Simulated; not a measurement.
# Timings for GdLaO2Cl2: PBE, r²SCAN and more

The system is a crystal of composition GdLaO2Cl2. A relaxation of cell and atoms at the r²SCAN level (6 atoms, 6×6×4 k mesh) took 68 s, on 8 threads of an Intel Xeon Platinum 8488C (Sapphire Rapids). Every run below took under five minutes.

Starting cell: 6 atoms, space group P4mm, edges of 4.059, 4.059 and 6.941 Å, angles of 90°, 19.06 Å³ per atom. Relaxations of cell and atoms, run with an electronic-structure code. Further output: populations. Settings: a 6×6×4 k mesh; spin-polarised.
- PBE (plane waves to 420 eV with PAW): 30 s on 8 threads of an Arm Neoverse V2; relaxed volume 18.87 Å³/atom, gap 3.03 eV, net moment 7.00 μB
- PBEsol (plane waves to 420 eV with PAW): 38 s on 8 threads of an Arm Neoverse V2; relaxed volume 17.90 Å³/atom, gap 3.14 eV, net moment 7.00 μB
- r²SCAN (plane waves to 500 eV with PAW; also fields on a grid): 68 s on 8 threads of an Intel Xeon Platinum 8488C (Sapphire Rapids); relaxed volume 18.55 Å³/atom, gap 4.35 eV, net moment 7.00 μB

No ratio to PBE is drawn for r²SCAN, since the runs differ in hardware and settings.

The r²SCAN run was launched with `dft run input.yaml --threads 8 --pin off --max-ram 14336MiB --backend cpu --events-out ev --progress --plain --runs-dir out`.

Each time is the wall time of a single run on a host shared with other jobs, which makes it rough. The times of the program are those of a development build of December 2026. Gaps are read on the k mesh, which can miss the band edges. Some runs may not have reached the lowest state. The results hold for the settings shown, and need not be converged.
